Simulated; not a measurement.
# How long does CCSD(T) take for Si3NH8O2Cl?

Si3NH8O2Cl has 15 atoms, and is taken here as neutral and with spin multiplicity 1. A run at the CCSD(T)/def2-TZVPP level (373 basis functions) needed 12 s, on one NVIDIA H100 GPU and 4 threads of an AMD EPYC 7R13 (Zen 3). Every run below took under a minute.

Neighbour distances include: Si–Cl 2.06 Å, Si–O 1.61 to 1.64 Å, Si–N 1.69 Å, Si–H 1.48 to 1.49 Å. The geometry need not be a minimum. Single points, computed with an electronic-structure code. Each one ran with one NVIDIA H100 GPU and 4 threads of an AMD EPYC 7R13 (Zen 3).

| Method | Basis | Energy (hartree) | Correlation energy (hartree) | HOMO–LUMO gap (eV) | Wall time | Notes |
| --- | --- | --- | --- | --- | --- | --- |
| LDA | def2-TZVPP (373 functions) | −1532.57121 | – | – | 3.0 s |  |
| PBE-D4 | def2-TZVPP (373 functions) | −1538.23523 | – | – | 2.5 s |  |
| B97M-V | def2-TZVPP (373 functions) | −1538.71636 | – | – | 4.4 s |  |
| r²SCAN-D4 | def2-TZVPP (373 functions) | −1538.90161 | – | – | 3.1 s |  |
| B3LYP-D4 | def2-TZVPP (373 functions) | −1539.21716 | – | – | 2.4 s |  |
| PBE0-D4 | def2-TZVPP (373 functions) | −1538.37127 | – | 7.87 | 3.1 s |  |
| ωB97M-V | def2-TZVPP (373 functions) | −1538.95745 | – | – | 4.4 s |  |
| PBE-QIDH | def2-TZVPP (373 functions) | −1538.00639 | – | – | 3.6 s | 23 frozen orbitals |
| MP2 | def2-QZVPP (691 functions) | −1536.96575 | −1.33023 | – | 4.7 s | 23 frozen orbitals |
| RPA@PBE | def2-TZVPP (373 functions) | −1537.52341 | −2.03724 | – | 3.5 s | 23 frozen orbitals |
| CCSD(T) | def2-TZVPP (373 functions) | −1536.92569 | −1.34239 | – | 12 s | 23 frozen orbitals |

No ratio to PBE-D4/def2-TZVPP is drawn for the higher levels, because of different settings or a GPU on a shared host.

The CCSD(T)/def2-TZVPP run was launched with `dft run in.yaml --threads 4 --pin off --events-out ev --progress --plain --max-ram 46080MiB --backend cuda --devices 0, --max-vram 37GiB`.

Each time is the wall time of a single run on a host shared with other jobs, which makes it rough. Other jobs may have used the GPU too. The program was a development build of December 2026, and later builds may differ in speed. Unless noted, its times include a search for a lower state from other starts. The results hold for the settings shown, and need not be converged.
